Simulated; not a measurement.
# The cost of calculations on C2H5BOSi

C2H5BOSi (SMILES BO[SiH2]C#C) has 10 atoms, and is taken here as neutral and with spin multiplicity 3, which need not be its ground state. A run at the ωB97X/def2-mTZVP level (118 basis functions) finished in 7.5 s, on 2 threads of an Intel Xeon Platinum 8488C (Sapphire Rapids). Every run below took under ten seconds.

Neighbour distances include: Si–O 1.65 Å, Si–C 1.82 Å, B–O 1.35 Å, C–C 1.21 Å. Single point, run with an electronic-structure code. Settings: def2-mTZVP (118 functions); unrestricted; no search from other starts. ωB97X took 7.5 s on 2 threads of an Intel Xeon Platinum 8488C (Sapphire Rapids). Result: energy −468.60197 hartree.

Another geometry was used too. Neighbour distances include: Si–O 1.69 Å, Si–C 1.86 Å, B–O 1.51 Å, C–C 1.23 Å. No bond of normal length joins C2H4BOSi and H, which come within 1.45 Å. The geometry need not be a minimum. Single point, run with an electronic-structure code. Settings: 6-31G* (84 functions); unrestricted. PBE took 3.9 s on 2 threads of an Intel Xeon Platinum 8488C (Sapphire Rapids). Result: energy −468.09215 hartree.

The ωB97X/def2-mTZVP run was launched with `dft run in.yaml --threads 2 --pin off --events-out ev --progress --plain --max-ram 4352MiB`.

Times are wall-clock times, each measured once on a shared host, where other jobs can slow it. The program was a development build of December 2026, and later builds may differ in speed. Unless noted, its times include a search for a lower state from other starts. The results hold for the settings shown, and need not be converged.
